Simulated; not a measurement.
# HfSi at 2 levels of theory: results, times and hardware

The system is a crystal of composition HfSi. A relaxation of cell and atoms at the r²SCAN level (2 atoms, 18×18×18 k mesh) finished in 41 s, on 1 thread of an Intel Xeon 6975P-C (Granite Rapids). Every run below took under a minute.

Starting cell: 2 atoms, space group Pm-3m, edges of 3.253 Å, angles of 90°, 17.21 Å³ per atom. Relaxations of cell and atoms, computed with an electronic-structure code. Settings: an 18×18×18 k mesh; no spin polarisation.
- PBE (plane waves to 420 eV with PAW): 42 s on 1 thread of an Arm Neoverse V2; relaxed volume 17.76 Å³/atom, no gap
- r²SCAN (plane waves to 500 eV with PAW; also fields on a grid): 41 s on 1 thread of an Intel Xeon 6975P-C (Granite Rapids); relaxed volume 17.51 Å³/atom, no gap

No cost ratio is given, since the runs differ in hardware and settings.

The r²SCAN run was launched with `dft run input.yaml --threads 1 --pin off --max-ram 3072MiB --backend cpu --events-out ev --progress --plain --runs-dir out`.

Times are wall-clock times, each measured once on a shared host, where other jobs can slow it. The program was a development build of December 2026, and later builds may differ in speed. The results hold for the settings shown, and need not be converged.
